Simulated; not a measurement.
# How long does CCSD(T) take for C6Ir?

C6Ir has 7 atoms, and is taken here with a charge of −1 and with spin multiplicity 1. A run at the CCSD(T)/def2-SVPD level (155 basis functions) took 71 s, on 4 threads of an Arm Neoverse V1, building on an earlier run. Every run below took under five minutes.

Neighbour distances: Ir–C 1.80 to 2.58 Å, C–C 1.30 to 1.34 Å. Single points, run with an electronic-structure code. Settings: no search from other starts; core potential; started from an earlier run. Each run used 4 threads of an Arm Neoverse V1.

| Method | Basis | Energy (hartree) | Correlation energy (hartree) | HOMO–LUMO gap (eV) | Wall time | Notes |
| --- | --- | --- | --- | --- | --- | --- |
| PBE-D4 | def2-TZVPD (265 functions) | −332.66342 | – | 0.26 | 4.6 s | also forces |
| revPBE-D4 | def2-TZVPD (265 functions) | −332.95234 | – | 0.29 | 3.8 s |  |
| r²SCAN-D4 | def2-TZVPD (265 functions) | −332.79288 | – | 0.53 | 6.5 s |  |
| PBE0-D4 | def2-TZVPD (265 functions) | −332.57032 | – | 2.09 | 4.9 s |  |
| r²SCANh-D4 | def2-TZVPD (265 functions) | −332.73975 | – | 1.22 | 8.0 s |  |
| ωB97X-V | def2-TZVPD (265 functions) | −332.71097 | – | 6.07 | 36 s |  |
| MP2 | def2-TZVPD (265 functions) | −331.88403 | −1.44798 | – | 8.0 s | 6 frozen orbitals |
| CCSD(T) | def2-SVPD (155 functions) | −331.45599 | −1.28597 | – | 71 s | 6 frozen orbitals |

No ratio to PBE-D4/def2-TZVPD is drawn for the higher levels, since the runs differ in settings. The highest filled level lies above zero in at least one run, where the extra charge is then held only by the finite basis.

The CCSD(T)/def2-SVPD run was launched with `dft run in.yaml --threads 4 --pin off --events-out ev --progress --plain --max-ram 4787MiB`.

Each time is the wall time of a single run on a host shared with other jobs, which makes it rough. The program was a development build of December 2026, and later builds may differ in speed. Results belong to these settings; their convergence is not shown here.
